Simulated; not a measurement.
# Ge2H4OClF at 8 levels of theory: results, times and hardware

Ge2H4OClF has 9 atoms, and is taken here with a charge of +1 and with spin multiplicity 2. A run at the CCSD(T)/def2-TZVPP level (256 basis functions) finished in 59 s, on one NVIDIA H100 GPU and 2 threads of an AMD EPYC 7R13 (Zen 3).

Neighbour distances include: Ge–Ge 2.42 Å, Ge–Cl 2.15 Å, Ge–F 1.74 Å, Ge–O 1.76 Å. Single points, computed with an electronic-structure code. Settings: unrestricted.

| Method | Basis | Energy (hartree) | Correlation energy (hartree) | Wall time | Hardware | Notes |
| --- | --- | --- | --- | --- | --- | --- |
| PBE-D4 | def2-TZVPP (256 functions) | −4790.52981 | – | 30 s | 2 threads, AMD EPYC 7R13 (Zen 3) |  |
| r²SCAN-D4 | def2-TZVPP (256 functions) | −4791.38894 | – | 43 s | 2 threads, AMD EPYC 7R13 (Zen 3) |  |
| B3LYP-D4 | def2-TZVPP (256 functions) | −4791.62455 | – | 47 s | 2 threads, AMD EPYC 7R13 (Zen 3) |  |
| PBE0-D4 | def2-TZVPP (256 functions) | −4790.65796 | – | 47 s | 2 threads, AMD EPYC 7R13 (Zen 3) |  |
| ωB97M-V | def2-TZVPP (256 functions) | −4791.18942 | – | 2.2 min | 2 threads, AMD EPYC 7R13 (Zen 3) |  |
| B2PLYP | def2-TZVPP (256 functions) | −4790.53357 | – | 51 s | 2 threads, AMD EPYC 7R13 (Zen 3) | 25 frozen orbitals |
| MP2 | def2-QZVPP (482 functions) | −4788.55896 | −1.75606 | 34 s | 1 × NVIDIA H100 + 2 threads, AMD EPYC 7R13 (Zen 3) | 25 frozen orbitals |
| CCSD(T) | def2-TZVPP (256 functions) | −4787.93827 | −1.24199 | 59 s | 1 × NVIDIA H100 + 2 threads, AMD EPYC 7R13 (Zen 3) | 25 frozen orbitals |

No ratio to PBE-D4/def2-TZVPP is drawn for the higher levels, because of different hardware or settings or searches for a lower state.

The CCSD(T)/def2-TZVPP run was launched with `dft run in.yaml --threads 2 --pin off --events-out ev --progress --plain --max-ram 32768MiB --backend cuda --devices 0, --max-vram 18GiB`.

Times are wall-clock times, each measured once on a host shared with other jobs, which makes it rough. Other jobs may have used the GPU too. The times of the program are those of a development build of December 2026. Unless noted, its times include a search for a lower state from other starts. Results belong to these settings; their convergence is not shown here.
